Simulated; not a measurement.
# Timings for Ru7: PBE and r²SCAN

The system is a slab of composition Ru7. A relaxation of the atoms at the r²SCAN level (7 atoms, 16×16×1 k mesh) finished in 41 s, on 8 threads of an Intel Xeon Platinum 8488C (Sapphire Rapids). Every run below took under a minute.

Starting cell: 7 atoms, edges of 2.706, 2.706 and 30.246 Å, angles of 90°, 90° and 60°. Relaxations of the atoms, run with an electronic-structure code. Settings: a 16×16×1 k mesh; no spin polarisation.

| Method | Basis | Gap (eV) | Wall time | Hardware | Notes |
| --- | --- | --- | --- | --- | --- |
| PBE | PAW, 420 eV | none | 33 s | 4 threads, Arm Neoverse V1 |  |
| r²SCAN | PAW, 500 eV | none | 41 s | 8 threads, Intel Xeon Platinum 8488C (Sapphire Rapids) | also fields on a grid and field gradients |

No cost ratio is given, since the runs differ in hardware and settings.

The r²SCAN run was launched with `dft run input.yaml --threads 8 --pin off --max-ram 20480MiB --backend cpu --events-out ev --progress --plain --runs-dir out`.

Each time is the wall time of a single run on a shared host, where other jobs can slow it. The times of the program are those of a development build of December 2026. The results hold for the settings shown, and need not be converged.
